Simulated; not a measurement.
Timings for YbPd2Si2: PBE and r²SCAN

The system is a periodic cell of composition YbPd2Si2. A run at the r²SCAN level (25 atoms, 3×3×3 k mesh) took 19 s, on 8 threads of an Arm Neoverse V1.

Cell: 25 atoms, space group I4/mmm, edges of 8.259 Å, angles of 105.6°, 111.4° and 111.4°, 17.29 Å³ per atom. Single point with forces, stress and fields on a grid, computed with an electronic-structure code. Settings: plane waves to 420 eV with PAW; a 3×3×3 k mesh; no spin polarisation. PBE took 9.8 s on 8 threads of an AMD EPYC 7R43 (Zen 3). Result: no gap, pressure 0.1 GPa, largest force 0.085 eV/Å.

Another cell: 25 atoms, space group I4/mmm, edges of 8.204 Å, angles of 105.5°, 111.5° and 111.5°, 16.95 Å³ per atom. Single point with forces and stress, run with an electronic-structure code. Settings: plane waves to 500 eV with PAW; a 3×3×3 k mesh; no spin polarisation. r²SCAN took 19 s on 8 threads of an Arm Neoverse V1. Result: no gap, pressure 0.0 GPa, largest force 0.098 eV/Å.

The r²SCAN run was launched with:
    dft run input.yaml --threads 8 --pin off --max-ram 14336MiB --backend cpu --events-out ev --progress --plain --runs-dir out

Each time is the wall time of a single run on a shared host, where other jobs can slow it. The program was a development build of December 2026, and later builds may differ in speed. The results hold for the settings shown, and need not be converged.
